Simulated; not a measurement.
# How long does PBE0 take for Ag7Cu2?

Ag7Cu2 has 9 atoms, and is taken here with a charge of −1 and with spin multiplicity 1. A run at the PBE0-D4/def2-TZVP level (370 basis functions) needed 32 s, on 6 threads of an Intel Xeon at 2.7 GHz.

Neighbour distances: Ag–Ag 2.77 to 2.96 Å, Ag–Cu 2.58 to 2.72 Å, Cu–Cu 2.43 Å. Single points, computed with an electronic-structure code. Settings: def2-TZVP (370 functions); no search from other starts; core potential. Hardware for each run: 6 threads of an Intel Xeon at 2.7 GHz.

| Method | Energy (hartree) | HOMO–LUMO gap (eV) | Wall time | Notes |
| --- | --- | --- | --- | --- |
| PBE-D4 | −4310.03545 | 0.29 | 9.0 s | started from an earlier run |
| PBE0-D4 | −4309.83761 | 1.18 | 32 s |  |

No ratio is drawn from the two times, since the runs differ in settings.

The PBE0-D4 run was launched with `dft run in.yaml --threads 6 --pin off --events-out ev --progress --plain --max-ram 7833MiB`.

Each time is the wall time of a single run on a shared host, where other jobs can slow it. The times of the program are those of a development build of December 2026. Results belong to these settings; their convergence is not shown here.
